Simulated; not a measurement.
How long does CCSD(T) take for C5H3BrN2?

C5H3BrN2 (SMILES C#Cc1cc(Br)n[nH]1) has 11 atoms, and is taken here as neutral and with spin multiplicity 1. A run at the CCSD(T)/def2-SVP level (145 basis functions) needed 1.8 min, on 2 threads of an Intel Xeon at 2.5 GHz (Skylake/Cascade Lake). Every run below took under five minutes.

Neighbour distances include: C–Br 1.88 Å, N–N 1.33 Å, C–N 1.33 to 1.37 Å, C–C 1.21 to 1.42 Å. Single points, computed with an electronic-structure code. Each run used 2 threads of an Intel Xeon at 2.5 GHz (Skylake/Cascade Lake).

Method   Basis                       Energy (hartree)  Correlation energy (hartree)  Wall time  Notes
MP2      def2-TZVPP (307 functions)  −2873.85428       −1.44744                      43 s       16 frozen orbitals
CCSD(T)  def2-SVP (145 functions)    −2873.01809       −1.26605                      1.8 min    16 frozen orbitals

No cost ratio is given, since the runs differ in settings.

Another geometry was used too. Neighbour distances include: C–Br 1.87 Å, N–N 1.33 Å, C–N 1.32 to 1.36 Å, C–C 1.20 to 1.40 Å. Single point, run with an electronic-structure code. Settings: def2-SVP (145 functions); no search from other starts. r²SCAN-D4 took 5.1 s on 2 threads of an Intel Xeon at 2.5 GHz (Skylake/Cascade Lake). Result: energy −2875.19243 hartree, HOMO–LUMO gap 4.48 eV.

The CCSD(T)/def2-SVP run was launched with:
    dft run input.yaml --threads 2 --pin off --max-ram 5220MiB --events-out events.jsonl --progress --plain --runs-dir runs

Each time is the wall time of a single run on a shared host, where other jobs can slow it. The times of the program are those of a development build of December 2026. Unless noted, its times include a search for a lower state from other starts. Results belong to these settings; their convergence is not shown here.
